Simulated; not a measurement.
# What PBE and r²SCAN cost for NiZnSb

The system is a crystal of composition NiZnSb. A relaxation of cell and atoms at the r²SCAN level (3 atoms, 14×14×14 k mesh) needed 3.0 min, on 1 thread of an Arm Neoverse V1. Every run below took under five minutes.

Starting cell: 3 atoms, space group F-43m, edges of 4.206 Å, angles of 60°, 17.54 Å³ per atom. Relaxations of cell and atoms, computed with an electronic-structure code. Settings: a 14×14×14 k mesh; no spin polarisation.
- PBE (plane waves to 420 eV with PAW): 16 s on 1 thread of an AMD EPYC 9R45 (Zen 5); relaxed volume 17.59 Å³/atom, no gap
- r²SCAN (plane waves to 500 eV with PAW): 3.0 min on 1 thread of an Arm Neoverse V1; relaxed volume 16.96 Å³/atom, no gap

No ratio is drawn from the two times, since the runs differ in hardware and settings.

The r²SCAN run was launched with `dft run input.yaml --threads 1 --pin off --max-ram 2560MiB --backend cpu --events-out ev --progress --plain --runs-dir out`.

Times are wall-clock times, each measured once on a host shared with other jobs, which makes it rough. The program was a development build of December 2026, and later builds may differ in speed. The results hold for the settings shown, and need not be converged.
